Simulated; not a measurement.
# Au2Bi: results and run times by method

The system is a crystal of composition Au2Bi. A relaxation of cell and atoms at the r²SCAN level (6 atoms, 8×8×8 k mesh) finished in 71 s, on 2 threads of an Intel Xeon 6975P-C (Granite Rapids). Every run below took under five minutes.

Starting cell: 6 atoms, space group Fd-3m, edges of 5.616 Å, angles of 60°, 20.87 Å³ per atom. Relaxations of cell and atoms, computed with an electronic-structure code. Settings: an 8×8×8 k mesh; no spin polarisation.

| Method | Basis | Relaxed volume (Å³/atom) | Gap (eV) | Wall time | Hardware | Notes |
| --- | --- | --- | --- | --- | --- | --- |
| PBE | PAW, 420 eV | 22.02 | none | 2.3 min | 2 threads, Intel Xeon at 2.5 GHz (Skylake/Cascade Lake) |  |
| PBEsol | PAW, 420 eV | 20.89 | none | 2.0 min | 2 threads, Intel Xeon at 2.5 GHz (Skylake/Cascade Lake) |  |
| r²SCAN | PAW, 500 eV | 21.54 | none | 71 s | 2 threads, Intel Xeon 6975P-C (Granite Rapids) | also fields on a grid |

No ratio to PBE is drawn for r²SCAN, since the runs differ in hardware and settings.

The r²SCAN run was launched with `dft run input.yaml --threads 2 --pin off --max-ram 5120MiB --backend cpu --events-out ev --progress --plain --runs-dir out`.

Each time is the wall time of a single run on a host shared with other jobs, which makes it rough. The times of the program are those of a development build of December 2026. Results belong to these settings; their convergence is not shown here.
